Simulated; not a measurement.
# How long does CCSD(T) take for C2H2LiSi?

C2H2LiSi (SMILES [LiH-][C]#C[SiH]) has 6 atoms, and is taken here with a charge of −1 and with spin multiplicity 1. A run at the CCSD(T)/def2-SVPD level (92 basis functions) took 14 s, on 1 thread of an AMD EPYC (Zen 3). Every run below took under a minute.

Neighbour distances include: Si–C 1.80 Å, C–C 1.26 Å, Li–C 2.05 Å, Si–H 1.55 Å. Single points, computed with an electronic-structure code. Hardware for each run: 1 thread of an AMD EPYC (Zen 3).

| Method | Basis | Energy (hartree) | Correlation energy (hartree) | HOMO–LUMO gap (eV) | Wall time | Notes |
| --- | --- | --- | --- | --- | --- | --- |
| PBE0 | def2-TZVPD (152 functions) | −374.13405 | – | 2.37 | 14 s | also forces |
| MP2 | def2-TZVPPD (178 functions) | −373.68774 | −0.46311 | – | 15 s | 7 frozen orbitals |
| CCSD(T) | def2-SVPD (92 functions) | −373.46130 | −0.42888 | – | 14 s | 7 frozen orbitals |

No ratio to PBE0/def2-TZVPD is drawn for MP2/def2-TZVPPD or CCSD(T)/def2-SVPD, since the runs differ in settings.

The CCSD(T)/def2-SVPD run was launched with `dft run input.yaml --threads 1 --pin off --max-ram 2610MiB --events-out events.jsonl --progress --plain --runs-dir runs`.

Each time is the wall time of a single run on a host shared with other jobs, which makes it rough. The program was a development build of December 2026, and later builds may differ in speed. Unless noted, its times include a search for a lower state from other starts. Results belong to these settings; their convergence is not shown here.
